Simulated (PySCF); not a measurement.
# The cost of calculations on C7H12

C7H12 (SMILES C#CC(CC)CC) has 19 atoms, and is taken here as neutral and with spin multiplicity 1. An NMR calculation at the PBE0/pcSseg-1 level (179 basis functions) finished in 19 s in PySCF, on 1 thread of an Arm Neoverse V2.

Neighbour distances: C–C 1.20 to 1.54 Å, C–H 1.05 to 1.10 Å. NMR calculations, computed with PySCF 2.14.0 (with in-house routines). Settings: density fitting. Each one ran with 1 thread of an Arm Neoverse V2.
- OPBE (6-31G, 87 functions): 13 s; mean C shielding 161.1 ppm, mean H shielding 31.46 ppm, HOMO–LUMO gap 7.16 eV
- PBE0 (pcSseg-1, 179 functions; also field gradients): 19 s; mean C shielding 142.7 ppm, mean H shielding 30.34 ppm, HOMO–LUMO gap 8.77 eV

No cost ratio is given, since the runs differ in settings.

Each time is the wall time of a single run on a host shared with other jobs, which makes it rough. The results hold for the settings shown, and need not be converged.
